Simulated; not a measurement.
# The cost of calculations on C5H3

C5H3 has 8 atoms, and is taken here with a charge of −1 and with spin multiplicity 1. A run at the CCSD(T)/def2-TZVPPD level (236 basis functions) finished in 5.3 min, on 4 threads of an Arm Neoverse V2, building on an earlier run. Every run below took under ten minutes.

Neighbour distances: C–C 1.25 to 1.39 Å, C–H 1.08 to 1.10 Å. Single points, run with an electronic-structure code. Settings: no search from other starts. Hardware for each run: 4 threads of an Arm Neoverse V2.

| Method | Basis | Energy (hartree) | Correlation energy (hartree) | HOMO–LUMO gap (eV) | Wall time | Notes |
| --- | --- | --- | --- | --- | --- | --- |
| LDA | def2-TZVPD (212 functions) | −190.49449 | – | 3.00 | 0.80 s | started from an earlier run |
| PBE-D4 | def2-TZVPD (212 functions) | −192.03553 | – | 2.87 | 1.5 s | started from an earlier run; also forces |
| r²SCAN-D4 | def2-TZVPD (212 functions) | −192.15996 | – | 3.45 | 2.4 s | started from an earlier run |
| HF | STO-3G (28 functions) | −188.38069 | – | 12.40 | 0.10 s |  |
| HSE06-D4 | def2-TZVPD (212 functions) | −192.02531 | – | 3.58 | 1.9 s | started from an earlier run |
| PBE0-D4 | def2-TZVPD (212 functions) | −192.03617 | – | 4.25 | 2.1 s | started from an earlier run |
| B2PLYP | def2-TZVPD (212 functions) | −192.10568 | – | – | 3.0 s | 5 frozen orbitals; started from an earlier run |
| MP2 | def2-TZVPD (212 functions) | −191.77372 | −0.78252 | – | 2.0 s | 5 frozen orbitals; started from an earlier run |
| CCSD(T) | def2-TZVPPD (236 functions) | −191.84293 | −0.85072 | – | 5.3 min | 5 frozen orbitals; started from an earlier run |

No ratio to PBE-D4/def2-TZVPD is drawn for the higher levels, since the runs differ in settings. The highest filled level lies above zero in at least one run, where the extra charge is then held only by the finite basis.

The CCSD(T)/def2-TZVPPD run was launched with `dft run in.yaml --threads 4 --pin off --events-out ev --progress --plain --max-ram 4787MiB`.

Times are wall-clock times, each measured once on a shared host, where other jobs can slow it. The program was a development build of December 2026, and later builds may differ in speed. The results hold for the settings shown, and need not be converged.
